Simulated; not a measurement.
What PBE and CCSD(T) cost for C4H12Cu

C4H12Cu has 17 atoms, and is taken here with a charge of −1 and with spin multiplicity 1. A run at the CCSD(T)/def2-SVPD level (210 basis functions) finished in 41 s, on 4 threads of an Intel Xeon 6975P-C (Granite Rapids), building on an earlier run. Every run below took under a minute.

Neighbour distances: Cu–C 2.00 Å, C–H 1.11 Å. Single points, run with an electronic-structure code. Each one ran with 4 threads of an Intel Xeon 6975P-C (Granite Rapids).

Method     Basis                       Energy (hartree)  Correlation energy (hartree)  HOMO–LUMO gap (eV)  Wall time  Notes
PBE-D4     def2-TZVPD (304 functions)  −1799.74747       –                             3.60                2.3 s      no search from other starts; started from an earlier run
r²SCAN-D4  def2-TZVPD (304 functions)  −1800.10127       –                             3.91                3.9 s      no search from other starts; started from an earlier run
HF         6-31G (87 functions)        −1796.90968       –                             11.45               0.50 s     no search from other starts
B3LYP-D4   6-31G (87 functions)        −1799.89456       –                             5.78                1.0 s      no search from other starts
PBE0-D4    def2-TZVPD (304 functions)  −1799.75023       –                             5.28                3.9 s      no search from other starts; started from an earlier run
ωB97X-V    def2-TZVPD (304 functions)  −1799.97607       –                             8.81                9.0 s      no search from other starts; started from an earlier run
B2PLYP     def2-mTZVP (145 functions)  −1799.67480       –                             –                   2.2 s      9 frozen orbitals
MP2        def2-TZVPD (304 functions)  −1798.57345       −1.28185                      –                   8.5 s      13 frozen orbitals; no search from other starts; started from an earlier run
RPA@PBE    def2-TZVPD (304 functions)  −1799.12731       −1.92294                      –                   7.5 s      13 frozen orbitals; no search from other starts; started from an earlier run
CCSD(T)    def2-SVPD (210 functions)   −1798.04664       −1.14722                      –                   41 s       13 frozen orbitals; no search from other starts; started from an earlier run

No ratio to PBE-D4/def2-TZVPD is drawn for the higher levels, because of different settings or a start from an earlier run.

The CCSD(T)/def2-SVPD run was launched with:
    dft run in.yaml --threads 4 --pin off --events-out ev --progress --plain --max-ram 8704MiB

Times are wall-clock times, each measured once on a shared host, where other jobs can slow it. The program was a development build of December 2026, and later builds may differ in speed. Unless noted, its times include a search for a lower state from other starts. Results belong to these settings; their convergence is not shown here.
